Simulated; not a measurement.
# Timings for ZnGa5Al2N8: PBEsol and r²SCAN

The system is a crystal of composition ZnGa5Al2N8. A relaxation of cell and atoms at the r²SCAN level (16 atoms, 8×8×8 k mesh) took 4.6 min, on 2 threads of a virtual AMD Turin (Zen 5). Every run below took under five minutes.

Starting cell: 16 atoms, space group I-4m2, edges of 6.323 Å, angles of 60°, 11.17 Å³ per atom. Relaxation of cell and atoms, run with an electronic-structure code. Settings: plane waves to 500 eV with PAW; an 8×8×8 k mesh; no spin polarisation. r²SCAN took 4.6 min on 2 threads of a virtual AMD Turin (Zen 5). Result: relaxed volume 11.19 Å³/atom, no gap.

Starting cell: 16 atoms, space group I-4m2, edges of 6.323 Å, angles of 60°, 11.17 Å³ per atom. Relaxation of cell and atoms, run with an electronic-structure code. Settings: plane waves to 420 eV with PAW; an 8×8×8 k mesh; no spin polarisation. PBEsol took 1.8 min on 2 threads of an Intel Xeon 6975P-C (Granite Rapids). Result: relaxed volume 11.19 Å³/atom, no gap.

The r²SCAN run was launched with `dft run input.yaml --threads 2 --pin off --max-ram 5120MiB --backend cpu --events-out ev --progress --plain --runs-dir out`.

Each time is the wall time of a single run on a shared host, where other jobs can slow it. The program was a development build of December 2026, and later builds may differ in speed. Results belong to these settings; their convergence is not shown here.
